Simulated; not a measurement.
# What LDA and CCSD(T) cost for CH7BSiTe

CH7BSiTe (SMILES B[SiH2]C[TeH]) has 11 atoms, and is taken here as neutral and with spin multiplicity 1. A run at the CCSD(T)/def2-TZVPP level (252 basis functions) finished in 3.1 min, on 4 threads of an Arm Neoverse V2. Every run below took under five minutes.

Neighbour distances include: C–Te 2.15 Å, Si–C 1.88 Å, B–Si 2.01 Å, Te–H 1.66 Å. Single points, run with an electronic-structure code. Settings: core potential. Each run used 4 threads of an Arm Neoverse V2.

| Method | Basis | Energy (hartree) | Correlation energy (hartree) | HOMO–LUMO gap (eV) | Dipole (D) | Wall time | Notes |
| --- | --- | --- | --- | --- | --- | --- | --- |
| LDA | def2-TZVPP (252 functions) | −622.40203 | – | 1.49 | – | 1.3 s |  |
| revPBE-D4 | def2-TZVPP (252 functions) | −624.65272 | – | 1.65 | – | 1.9 s |  |
| B97M-V | def2-TZVPP (252 functions) | −624.59372 | – | 2.02 | – | 8.5 s |  |
| r²SCAN-D4 | def2-TZVPP (252 functions) | −624.69691 | – | 2.14 | 1.40 | 4.5 s | also forces |
| HSE06-D4 | def2-TZVPP (252 functions) | −624.45500 | – | 2.82 | – | 2.9 s |  |
| PBE0-D4 | def2-TZVPP (252 functions) | −624.46894 | – | 3.59 | – | 2.7 s |  |
| r²SCAN0-D4 | def2-TZVPP (252 functions) | −624.66312 | – | 3.93 | – | 4.4 s |  |
| PBE-QIDH | def2-TZVPP (252 functions) | −624.20373 | – | – | – | 6.0 s | 11 frozen orbitals |
| MP2 | def2-QZVPP (476 functions) | −623.62137 | −1.05602 | – | – | 21 s | 11 frozen orbitals |
| RPA@PBE | def2-TZVPP (252 functions) | −623.85880 | −1.35910 | – | – | 9.0 s | 11 frozen orbitals |
| CCSD(T) | def2-TZVPP (252 functions) | −623.47678 | −0.92553 | – | – | 3.1 min | 11 frozen orbitals |

At the same numerical settings on the same kind of machine, PBE-QIDH/def2-TZVPP took about 4.6 times as long as LDA/def2-TZVPP, RPA@PBE/def2-TZVPP about 6.9 times and CCSD(T)/def2-TZVPP about 140 times. No ratio to LDA/def2-TZVPP is drawn for r²SCAN-D4/def2-TZVPP or MP2/def2-QZVPP, since the runs differ in settings.

The CCSD(T)/def2-TZVPP run was launched with `dft run in.yaml --threads 4 --pin off --events-out ev --progress --plain --max-ram 10444MiB`.

Each time is the wall time of a single run on a host shared with other jobs, which makes it rough. The program was a development build of December 2026, and later builds may differ in speed. Unless noted, its times include a search for a lower state from other starts. The results hold for the settings shown, and need not be converged.
